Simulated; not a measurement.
C3H8ClPPt at 7 levels of theory: results, times and hardware

C3H8ClPPt has 14 atoms, and is taken here as neutral and with spin multiplicity 3, which need not be its ground state. A run at the CCSD(T)/def2-SVP level (150 basis functions) took 7.7 min, on 4 threads of an Arm Neoverse N1, building on an earlier run. Every run below took under ten minutes.

Neighbour distances include: Pt–Cl 2.47 Å, Pt–P 2.29 Å, Pt–C 2.23 to 2.33 Å, C–C 1.41 Å. Single points, run with an electronic-structure code. Settings: unrestricted; no search from other starts; core potential; started from an earlier run. Hardware for each run: 4 threads of an Arm Neoverse N1.

Method      Basis                      Energy (hartree)  Correlation energy (hartree)  Wall time  Notes
PBE-D4      def2-TZVP (255 functions)  −1039.64676       –                             11 s
revPBE-D4   def2-TZVP (255 functions)  −1040.04297       –                             12 s
r²SCAN-D4   def2-TZVP (255 functions)  −1040.03291       –                             27 s
PBE0-D4     def2-TZVP (255 functions)  −1039.67077       –                             25 s
r²SCAN0-D4  def2-TZVP (255 functions)  −1039.94357       –                             39 s
MP2         def2-TZVP (255 functions)  −1038.25551       −1.27045                      20 s       13 frozen orbitals
CCSD(T)     def2-SVP (150 functions)   −1037.67566       −1.11129                      7.7 min    13 frozen orbitals

No ratio to PBE-D4/def2-TZVP is drawn for the higher levels, because of different settings or a start from an earlier run.

The CCSD(T)/def2-SVP run was launched with:
    dft run in.yaml --threads 4 --pin off --events-out ev --progress --plain --max-ram 8704MiB

Times are wall-clock times, each measured once on a shared host, where other jobs can slow it. The program was a development build of December 2026, and later builds may differ in speed. Results belong to these settings; their convergence is not shown here.
